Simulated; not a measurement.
# How long does CCSD(T) take for NaBSiH4O?

NaBSiH4O has 8 atoms, and is taken here as neutral and with spin multiplicity 1. A run at the CCSD(T)/def2-TZVPP level (192 basis functions) needed 23 s, on 2 threads of an AMD EPYC 9B45 (Zen 5).

Neighbour distances include: Na–Si 3.02 Å, Si–O 1.59 Å, Na–O 2.04 Å, B–Si 2.03 Å. Single points, computed with an electronic-structure code. Settings: def2-TZVPP (192 functions). Each one ran with 2 threads of an AMD EPYC 9B45 (Zen 5).
- PBE-D4: 0.90 s; energy −553.94487 hartree
- r²SCAN-D4: 1.6 s; energy −554.22849 hartree
- B3LYP-D4: 1.4 s; energy −554.39342 hartree
- PBE0-D4: 1.3 s; energy −553.99575 hartree, HOMO–LUMO gap 4.13 eV
- ωB97M-V: 3.9 s; energy −554.25881 hartree
- CCSD(T) (8 frozen orbitals): 23 s; energy −553.44245 hartree, correlation energy −0.69995 hartree

At the same numerical settings on the same kind of machine, ωB97M-V took about 2.4 times as long as r²SCAN-D4, and CCSD(T) about 14 times.

The CCSD(T) run was launched with `dft run in.yaml --threads 2 --pin off --events-out ev --progress --plain --max-ram 4352MiB`.

Each time is the wall time of a single run on a host shared with other jobs, which makes it rough. The program was a development build of December 2026, and later builds may differ in speed. Unless noted, its times include a search for a lower state from other starts. Results belong to these settings; their convergence is not shown here.
